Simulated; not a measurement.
# What HF and r²SCAN cost for C3H11BN2

C3H11BN2 (SMILES CC1CN[BH2-][NH2+]1) has 17 atoms, and is taken here as neutral and with spin multiplicity 1. A run at the r²SCAN-D4/def2-SVP level (139 basis functions) finished in 1.9 s, on 4 threads of an Arm Neoverse V1. Every run below took under ten seconds.

Neighbour distances include: C–N 1.43 to 1.47 Å, C–C 1.52 to 1.56 Å, B–N 1.49 to 1.76 Å, N–H 1.01 Å. Single points, run with an electronic-structure code. Each run used 4 threads of an Arm Neoverse V1.
- r²SCAN-D4 (def2-SVP, 139 functions; no search from other starts): 1.9 s; energy −254.97151 hartree
- HF (STO-3G, 41 functions): 0.18 s; energy −250.52819 hartree

No cost ratio is given, since the runs differ in settings.

The r²SCAN-D4/def2-SVP run was launched with `dft run input.yaml --threads 4 --pin off --max-ram 7830MiB --events-out events.jsonl --progress --plain --runs-dir runs`.

Times are wall-clock times, each measured once on a host shared with other jobs, which makes it rough. The times of the program are those of a development build of December 2026. Unless noted, its times include a search for a lower state from other starts. Results belong to these settings; their convergence is not shown here.
